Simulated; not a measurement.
# How long does B3LYP take for C2H2F?

C2H2F has 5 atoms, and is taken here with a charge of +1 and with spin multiplicity 1. A run at the B3LYP-D4/def2-TZVPP level (121 basis functions) needed 1.1 s, on 2 threads of an Arm Neoverse V1. Every run below took under ten seconds.

Neighbour distances: C–C 1.26 Å, F–H 0.94 Å. No bond of normal length joins C2, HF and H, which come within 1.39 Å. Single points, run with an electronic-structure code. Settings: def2-TZVPP (121 functions). Hardware for each run: 2 threads of an Arm Neoverse V1.

| Method | Energy (hartree) | HOMO–LUMO gap (eV) | Wall time |
| --- | --- | --- | --- |
| PBE-D4 | −176.47277 | – | 0.90 s |
| r²SCAN-D4 | −176.56357 | – | 1.6 s |
| B3LYP-D4 | −176.65446 | – | 1.1 s |
| PBE0-D4 | −176.45287 | 2.65 | 1.1 s |
| ωB97M-V | −176.58867 | – | 8.5 s |

At the same numerical settings on the same kind of machine, ωB97M-V took about 5.3 times as long as r²SCAN-D4.

The B3LYP-D4 run was launched with `dft run in.yaml --threads 2 --pin off --events-out ev --progress --plain --max-ram 4352MiB`.

Each time is the wall time of a single run on a host shared with other jobs, which makes it rough. The times of the program are those of a development build of December 2026. Unless noted, its times include a search for a lower state from other starts. The results hold for the settings shown, and need not be converged.
